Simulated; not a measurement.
# The cost of calculations on C2H6BLi

C2H6BLi (SMILES [Li][B](C)C) has 10 atoms, and is taken here as neutral and with spin multiplicity 1. A run at the CCSD(T)/def2-TZVPP level (196 basis functions) finished in 53 s, on 2 threads of an Arm Neoverse V2. Every run below took under a minute.

Neighbour distances: B–C 1.58 Å, Li–B 2.23 Å, C–H 1.09 to 1.10 Å. Single points, computed with an electronic-structure code. Settings: def2-TZVPP (196 functions). Each one ran with 2 threads of an Arm Neoverse V2.

| Method | Energy (hartree) | Correlation energy (hartree) | HOMO–LUMO gap (eV) | Wall time | Notes |
| --- | --- | --- | --- | --- | --- |
| PBE-D4 | −111.99747 | – | – | 2.2 s |  |
| r²SCAN-D4 | −112.10156 | – | – | 4.7 s |  |
| B3LYP-D4 | −112.20829 | – | – | 2.6 s |  |
| PBE0-D4 | −112.02394 | – | 3.25 | 2.4 s |  |
| ωB97M-V | −112.10314 | – | – | 9.0 s |  |
| CCSD(T) | −111.91182 | −0.56729 | – | 53 s | 3 frozen orbitals |

With matching settings and hardware, r²SCAN-D4 took about 2.2 times as long as PBE-D4, ωB97M-V about 4.2 times and CCSD(T) about 25 times.

The CCSD(T) run was launched with `dft run in.yaml --threads 2 --pin off --events-out ev --progress --plain --max-ram 4352MiB`.

Times are wall-clock times, each measured once on a host shared with other jobs, which makes it rough. The program was a development build of December 2026, and later builds may differ in speed. Unless noted, its times include a search for a lower state from other starts. The results hold for the settings shown, and need not be converged.
